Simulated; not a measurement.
# Li2TlCPO7 at 2 levels of theory: results, times and hardware

The system is a periodic cell of composition Li2TlCPO7. A run at the r²SCAN level (24 atoms, 5×4×3 k mesh) needed 90 s, on 1 thread of an Intel Xeon Platinum 8375C (Ice Lake). Every run below took under five minutes.

Cell: 24 atoms, space group P2_1/m, edges of 5.080, 6.712 and 9.002 Å, angles of 90°, 92.8° and 90°, 12.77 Å³ per atom. Single points with forces, stress, populations and field gradients, computed with an electronic-structure code. Settings: a 5×4×3 k mesh; no spin polarisation. Each run used 1 thread of an Intel Xeon Platinum 8375C (Ice Lake).
- PBE (plane waves to 420 eV with PAW): 52 s; gap 1.47 eV, pressure −0.2 GPa, largest force 0.312 eV/Å
- r²SCAN (plane waves to 500 eV with PAW): 90 s; gap 1.83 eV, pressure −4.7 GPa, largest force 0.832 eV/Å

No cost ratio is given, since the runs differ in settings.

The r²SCAN run was launched with `dft run input.yaml --threads 1 --pin off --max-ram 2560MiB --backend cpu --events-out ev --progress --plain --runs-dir out`.

Times are wall-clock times, each measured once on a host shared with other jobs, which makes it rough. The program was a development build of December 2026, and later builds may differ in speed. Gaps are read on the k mesh, which can miss the band edges. The results hold for the settings shown, and need not be converged.
